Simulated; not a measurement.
# What PBE and HSE06 cost for Pb2Te4

Pb2Te4 has 6 atoms, and is taken here with a charge of −1 and with spin multiplicity 2. A run at the HSE06-D4/def2-TZVPD level (348 basis functions) needed 84 s, on 4 threads of an Arm Neoverse V1, building on an earlier run. Every run below took under ten minutes.

Neighbour distances: Pb–Te 2.91 to 3.16 Å, Te–Te 2.77 Å. Single points, computed with an electronic-structure code. Settings: def2-TZVPD (348 functions); unrestricted; no search from other starts; core potential. Hardware for each run: 4 threads of an Arm Neoverse V1.

| Method | Energy (hartree) | Wall time | Notes |
| --- | --- | --- | --- |
| PBE-D4 | −1458.25004 | 28 s | started from an earlier run |
| HSE06-D4 | −1458.23245 | 84 s | started from an earlier run |
| PBE0-D4 | −1458.23719 | 5.1 min |  |

No ratio to PBE-D4 is drawn for HSE06-D4 or PBE0-D4, because of different settings or a start from an earlier run. The highest filled level lies above zero in at least one run, where the extra charge is then held only by the finite basis.

The HSE06-D4 run was launched with `dft run in.yaml --threads 4 --pin off --events-out ev --progress --plain --max-ram 8704MiB`.

Times are wall-clock times, each measured once on a shared host, where other jobs can slow it. The program was a development build of December 2026, and later builds may differ in speed. Results belong to these settings; their convergence is not shown here.
